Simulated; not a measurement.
# What PBE and CCSD(T) cost for CH5SSi

CH5SSi has 8 atoms, and is taken here with a charge of +1 and with spin multiplicity 1. A run at the CCSD(T)/def2-TZVPP level (185 basis functions) needed 23 s, on 2 threads of an Arm Neoverse V2. Every run below took under a minute.

Neighbour distances: Si–S 2.01 Å, C–S 1.82 Å, Si–H 1.47 Å, C–H 1.09 Å. Single points, run with an electronic-structure code. Settings: def2-TZVPP (185 functions). Hardware for each run: 2 threads of an Arm Neoverse V2.
- PBE-D4: 1.6 s; energy −728.17558 hartree
- r²SCAN-D4: 3.7 s; energy −728.47017 hartree
- B3LYP-D4: 1.9 s; energy −728.60217 hartree
- PBE0-D4: 2.0 s; energy −728.24158 hartree, HOMO–LUMO gap 5.54 eV
- ωB97M-V: 7.0 s; energy −728.47581 hartree
- CCSD(T) (11 frozen orbitals): 23 s; energy −727.53901 hartree, correlation energy −0.51837 hartree

With matching settings and hardware, r²SCAN-D4 took about 2.4 times as long as PBE-D4, ωB97M-V about 4.5 times and CCSD(T) about 15 times.

The CCSD(T) run was launched with `dft run in.yaml --threads 2 --pin off --events-out ev --progress --plain --max-ram 4352MiB`.

Times are wall-clock times, each measured once on a host shared with other jobs, which makes it rough. The program was a development build of December 2026, and later builds may differ in speed. Unless noted, its times include a search for a lower state from other starts. Results belong to these settings; their convergence is not shown here.
